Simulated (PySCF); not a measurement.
# Timings for C9H13N: KT2 and B97-2

C9H13N (SMILES CCc1cccc(C)c1N) has 23 atoms, and is taken here as neutral and with spin multiplicity 1. An NMR calculation at the B97-2/pcSseg-1 level (235 basis functions) took 39 s in PySCF, on 1 thread of an Arm Neoverse V2. Every run below took under a minute.

Neighbour distances: C–N 1.39 Å, C–C 1.38 to 1.52 Å, N–H 1.01 Å, C–H 1.08 to 1.10 Å. NMR calculations, computed with PySCF 2.14.0 (with in-house routines). Settings: pcSseg-1 (235 functions); density fitting. Each one ran with 1 thread of an Arm Neoverse V2.
- KT2 (continuum solvent, benzene): 32 s; mean C shielding 98.6 ppm, mean H shielding 28.22 ppm, HOMO–LUMO gap 4.21 eV
- B97-2 (continuum solvent, chloroform): 39 s; mean C shielding 94.2 ppm, mean H shielding 28.30 ppm, HOMO–LUMO gap 5.77 eV

No ratio is drawn from the two times, since the runs differ in settings.

Times are wall-clock times, each measured once on a shared host, where other jobs can slow it. Results belong to these settings; their convergence is not shown here.
